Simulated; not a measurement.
# The cost of calculations on GaS

GaS has 2 atoms, and is taken here with a charge of +1 and with spin multiplicity 5, which need not be its ground state. A run at the CCSD(T)/def2-QZVPP level (159 basis functions) took 53 s, on 1 thread of an Arm Neoverse V1. Every run below took under a minute.

Neighbour distances: Ga–S 2.29 Å. Single points, run with an electronic-structure code. Settings: def2-QZVPP (159 functions). Each run used 1 thread of an Arm Neoverse V1.

| Method | Energy (hartree) | Correlation energy (hartree) | Wall time | Notes |
| --- | --- | --- | --- | --- |
| BLYP | −2322.70966 | – | 6.5 s | unrestricted |
| PBE | −2322.16857 | – | 6.5 s | unrestricted |
| B97M-V | −2322.14143 | – | 19 s | unrestricted |
| r²SCAN | −2322.59182 | – | 15 s | unrestricted |
| HF | −2320.46597 | – | 6.0 s | unrestricted |
| B3LYP | −2322.69407 | – | 9.5 s | unrestricted |
| PBE0 | −2322.23953 | – | 6.5 s | unrestricted |
| ωB97M-V | −2322.49847 | – | 22 s | unrestricted |
| B2PLYP | −2322.09458 | – | 18 s | 19 frozen orbitals; unrestricted |
| CCSD(T) | −2320.63920 | −0.18130 | 53 s | 19 frozen orbitals; restricted open-shell |

No ratio to PBE is drawn for the higher levels, because of different settings or searches for a lower state.

The CCSD(T) run was launched with `dft run in.yaml --threads 1 --pin off --events-out ev --progress --plain --max-ram 2393MiB`.

Each time is the wall time of a single run on a shared host, where other jobs can slow it. The times of the program are those of a development build of December 2026. Unless noted, its times include a search for a lower state from other starts. The results hold for the settings shown, and need not be converged.
